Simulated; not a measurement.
# AlBNH6: results and run times by method

AlBNH6 (SMILES B[NH][AlH3-]) has 9 atoms, and is taken here with a charge of −1 and with spin multiplicity 1. A run at the CCSD(T)/def2-SVPD level (112 basis functions) needed 5.1 s, on 2 threads of an Arm Neoverse V2. Every run below took under ten seconds.

Neighbour distances include: Al–N 1.92 Å, B–N 1.39 Å, Al–H 1.63 to 1.64 Å, N–H 1.02 Å. Single points, computed with an electronic-structure code. Hardware for each run: 2 threads of an Arm Neoverse V2.
- PBE0 (def2-TZVPD, 171 functions; also forces): 2.9 s; energy −325.54406 hartree, HOMO–LUMO gap 5.94 eV
- MP2 (def2-TZVPPD, 224 functions; 7 frozen orbitals): 2.7 s; energy −325.09932 hartree, correlation energy −0.43984 hartree
- CCSD(T) (def2-SVPD, 112 functions; 7 frozen orbitals): 5.1 s; energy −324.92035 hartree, correlation energy −0.43358 hartree

No ratio to PBE0/def2-TZVPD is drawn for MP2/def2-TZVPPD or CCSD(T)/def2-SVPD, since the runs differ in settings.

Another geometry was used too. Neighbour distances include: Al–N 1.88 Å, B–N 1.38 Å, Al–H 1.61 to 1.63 Å, N–H 1.02 Å. Single point, computed with an electronic-structure code. Settings: def2-SVPD (112 functions); no search from other starts. r²SCAN-D4 took 1.5 s on 2 threads of an Arm Neoverse V2. Result: energy −325.51379 hartree.

The CCSD(T)/def2-SVPD run was launched with `dft run input.yaml --threads 2 --pin off --max-ram 4350MiB --events-out events.jsonl --progress --plain --runs-dir runs`.

Each time is the wall time of a single run on a host shared with other jobs, which makes it rough. The times of the program are those of a development build of December 2026. Unless noted, its times include a search for a lower state from other starts. Results belong to these settings; their convergence is not shown here.
